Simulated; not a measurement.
# Timings for C3H11HfNO3: PBE, CCSD(T) and more

C3H11HfNO3 has 19 atoms, and is taken here as neutral and with spin multiplicity 1. A run at the CCSD(T)/def2-SVP level (178 basis functions) needed 57 s, on 8 threads of an Intel Xeon Platinum 8488C (Sapphire Rapids). Every run below took under a minute.

Neighbour distances include: Hf–O 1.94 Å, Hf–N 2.05 Å, C–O 1.38 Å, N–H 1.02 Å. Single points, run with an electronic-structure code. Settings: core potential. Each one ran with 8 threads of an Intel Xeon Platinum 8488C (Sapphire Rapids).

| Method | Basis | Energy (hartree) | Dipole (D) | Wall time | Notes |
| --- | --- | --- | --- | --- | --- |
| LDA | def2-TZVPP | −446.45438 | 0.13 | 2.6 s | also forces |
| PBE-D4 | def2-TZVPP | −449.32500 | 0.11 | 3.3 s | also forces |
| B97M-V | def2-TZVPP | −449.69641 | 0.10 | 10 s | also forces |
| r²SCAN-D4 | def2-TZVPP | −449.57788 | 0.11 | 4.7 s | also forces |
| B3LYP-D4 | def2-TZVPP | −449.82055 | 0.13 | 6.4 s | also forces |
| PBE0-D4 | def2-TZVPP | −449.30781 | 0.11 | 6.1 s | also forces |
| ωB97M-V | def2-TZVPP | −449.52727 | 0.14 | 12 s | also forces |
| B2PLYP | def2-TZVPP | −449.36669 | – | 8.5 s |  |
| MP2 | def2-TZVPP | −448.69357 | – | 6.9 s |  |
| CCSD(T) | def2-SVP (178 functions) | −447.91132 | – | 57 s |  |

With matching settings and hardware, r²SCAN-D4/def2-TZVPP took about 1.4 times as long as PBE-D4/def2-TZVPP, and ωB97M-V/def2-TZVPP about 3.5 times. No ratio to PBE-D4/def2-TZVPP is drawn for B2PLYP/def2-TZVPP, MP2/def2-TZVPP or CCSD(T)/def2-SVP, since the runs differ in settings.

The CCSD(T)/def2-SVP run was launched with `dft run input.yaml --threads 8 --pin off --max-ram 18432MiB --backend cpu --events-out ev --progress --plain --runs-dir out`.

Each time is the wall time of a single run on a shared host, where other jobs can slow it. The times of the program are those of a development build of December 2026. Unless noted, its times include a search for a lower state from other starts. Results belong to these settings; their convergence is not shown here.
